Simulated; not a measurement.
Timings for W17H2S36: PBE, HSE06 and more

The system is a supercell of composition W17H2S36. A run at the HSE06 level (55 atoms, 1×1×1 shifted k mesh) finished in 29 s, on one NVIDIA H100 GPU and 2 threads of an AMD EPYC 7R13 (Zen 3), building on an earlier run. Every run below took under a minute.

Cell: 55 atoms, edges of 9.381, 9.381 and 12.165 Å, angles of 90°, 90° and 120°, 16.86 Å³ per atom. Single points with forces, computed with an electronic-structure code. Settings: a 1×1×1 shifted k mesh; no spin polarisation. Each one ran with one NVIDIA H100 GPU and 2 threads of an AMD EPYC 7R13 (Zen 3).

Method  Basis                         Gap (eV)  Largest force (eV/Å)  Wall time  Notes
LDA     PAW (an earlier set), 420 eV  0.50      0.451                 5.6 s
PBE     PAW (an earlier set), 550 eV  0.53      0.016                 3.0 s
r²SCAN  PAW (an earlier set), 500 eV  0.58      0.321                 2.9 s
HSE06   PAW (an earlier set), 420 eV  –         0.550                 29 s       started from an earlier run; also populations and analysis of states

No ratio to PBE is drawn for r²SCAN or HSE06, since the runs differ in settings. At one k point in this cell, the results of HSE06 may be off.

Each time is the wall time of a single run on a shared host, where other jobs can slow it. Other jobs may have used the GPU too. The times of the program are those of a development build of December 2026. Gaps lie between the cell's highest filled and lowest empty level on the k mesh. The 1×1×1 mesh is coarse, and a denser one would cost more. The results hold for the settings shown, and need not be converged.
